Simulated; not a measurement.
# Sn6S6 at 2 levels of theory: results, times and hardware

Sn6S6 has 12 atoms, and is taken here with a charge of −1 and with spin multiplicity 2. A run at the PBE0-D4/def2-SVP level (264 basis functions) finished in 54 s, on 4 threads of an Arm Neoverse V2, building on an earlier run. Every run below took under a minute.

Neighbour distances: Sn–Sn 3.21 to 3.35 Å, Sn–S 2.54 to 3.03 Å. Single points, run with an electronic-structure code. Settings: def2-SVP (264 functions); unrestricted; no search from other starts; core potential; started from an earlier run. Each one ran with 4 threads of an Arm Neoverse V2.

| Method | Energy (hartree) | Wall time |
| --- | --- | --- |
| PBE-D4 | −3673.89700 | 22 s |
| PBE0-D4 | −3674.10846 | 54 s |

No ratio is drawn from the two times, because of a start from an earlier run.

The PBE0-D4 run was launched with `dft run in.yaml --threads 4 --pin off --events-out ev --progress --plain --max-ram 6963MiB`.

Times are wall-clock times, each measured once on a shared host, where other jobs can slow it. The times of the program are those of a development build of December 2026. Results belong to these settings; their convergence is not shown here.
